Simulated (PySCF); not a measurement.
# C6H6O2S: results and run times by method

C6H6O2S (SMILES COc1csccc1=O) has 15 atoms, and is taken here as neutral and with spin multiplicity 1. A TDDFT calculation at the PBE0/def2-SVPD level (241 basis functions) took 46 s in PySCF, on 1 thread of an Arm Neoverse V1. Every run below took under a minute.

Neighbour distances: C–S 1.72 to 1.73 Å, C–O 1.22 to 1.41 Å, C–C 1.34 to 1.49 Å, C–H 1.08 to 1.10 Å. TDDFT calculations with polarisability, computed with PySCF 2.14.0 (with in-house routines). Settings: density fitting. Hardware for each run: 1 thread of an Arm Neoverse V1.

| Method | Basis | Lowest singlet excitation (eV) | HOMO–LUMO gap (eV) | Wall time | Notes |
| --- | --- | --- | --- | --- | --- |
| BHandHLYP | IGLO-II (247 functions) | 4.29 | 6.85 | 35 s | 1 singlet and 5 triplets; Tamm–Dancoff |
| PBE0 | def2-SVPD (241 functions) | 3.80 | 5.00 | 46 s | 6 singlets and 2 triplets |

No ratio is drawn from the two times, since the runs differ in settings.

Times are wall-clock times, each measured once on a host shared with other jobs, which makes it rough. The results hold for the settings shown, and need not be converged.
